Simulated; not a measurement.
The cost of calculations on C2H5BN2O

C2H5BN2O (SMILES N#CCB(N)O) has 11 atoms, and is taken here as neutral and with spin multiplicity 1. A run at the CCSD(T)/def2-TZVPP level (256 basis functions) finished in 3.2 min, on 4 threads of an Arm Neoverse V1. Every run below took under five minutes.

Neighbour distances include: C–N 1.15 Å, B–O 1.37 Å, C–C 1.45 Å, B–N 1.39 Å. Single points, run with an electronic-structure code. Each one ran with 4 threads of an Arm Neoverse V1.

Method      Basis                        Energy (hartree)  Correlation energy (hartree)  HOMO–LUMO gap (eV)  Dipole (D)  Wall time  Notes
LDA         def2-TZVPP (256 functions)   −286.58630        –                             6.30                –           1.2 s
BLYP-D4     def2-TZVPP (256 functions)   −288.95112        –                             6.09                –           2.2 s
B97M-V      def2-TZVPP (256 functions)   −288.99159        –                             6.80                –           8.5 s
r²SCAN-D4   def2-TZVPP (256 functions)   −288.85931        –                             7.20                3.61        4.7 s      also forces
HF          def2-mTZVPP (154 functions)  −287.30950        –                             –                   3.63        1.4 s      also forces
HSE06-D4    def2-TZVPP (256 functions)   −288.67103        –                             7.73                –           3.0 s
PBE0-D4     def2-TZVPP (256 functions)   −288.68651        –                             8.50                –           2.7 s
r²SCAN0-D4  def2-TZVPP (256 functions)   −288.82185        –                             9.19                –           4.5 s
PBE-QIDH    def2-TZVPP (256 functions)   −288.63952        –                             –                   –           6.0 s      6 frozen orbitals
MP2         def2-QZVPP (492 functions)   −288.46331        −1.12555                      –                   –           24 s       6 frozen orbitals
RPA@PBE     def2-TZVPP (256 functions)   −288.91373        −1.64640                      –                   –           5.5 s      6 frozen orbitals
CCSD(T)     def2-TZVPP (256 functions)   −288.44556        −1.12064                      –                   –           3.2 min    6 frozen orbitals

With matching settings and hardware, PBE-QIDH/def2-TZVPP took about 4.8 times as long as LDA/def2-TZVPP, RPA@PBE/def2-TZVPP about 4.4 times and CCSD(T)/def2-TZVPP about 150 times. No ratio to LDA/def2-TZVPP is drawn for r²SCAN-D4/def2-TZVPP or MP2/def2-QZVPP, since the runs differ in settings.

The CCSD(T)/def2-TZVPP run was launched with:
    dft run in.yaml --threads 4 --pin off --events-out ev --progress --plain --max-ram 10444MiB

Times are wall-clock times, each measured once on a host shared with other jobs, which makes it rough. The times of the program are those of a development build of December 2026. Unless noted, its times include a search for a lower state from other starts. The results hold for the settings shown, and need not be converged.
